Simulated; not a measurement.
# The cost of calculations on C4H5BrF2

C4H5BrF2 (SMILES CCC(F)=C(F)Br) has 12 atoms, and is taken here as neutral and with spin multiplicity 1. A run at the r²SCAN-D4/def2-SVP level (141 basis functions) needed 2.1 s, on 4 threads of an Arm Neoverse V1. Every run below took under ten seconds.

Neighbour distances: C–Br 1.88 Å, C–F 1.33 to 1.35 Å, C–C 1.33 to 1.53 Å, C–H 1.09 Å. Single points, computed with an electronic-structure code. Each one ran with 4 threads of an Arm Neoverse V1.

| Method | Basis | Energy (hartree) | Wall time | Notes |
| --- | --- | --- | --- | --- |
| r²SCAN-D4 | def2-SVP (141 functions) | −2928.47143 | 2.1 s | no search from other starts |
| HF | STO-3G (53 functions) | −2893.24794 | 0.24 s |  |

No ratio is drawn from the two times, since the runs differ in settings.

The r²SCAN-D4/def2-SVP run was launched with `dft run input.yaml --threads 4 --pin off --max-ram 7830MiB --events-out events.jsonl --progress --plain --runs-dir runs`.

Times are wall-clock times, each measured once on a host shared with other jobs, which makes it rough. The times of the program are those of a development build of December 2026. Unless noted, its times include a search for a lower state from other starts. The results hold for the settings shown, and need not be converged.
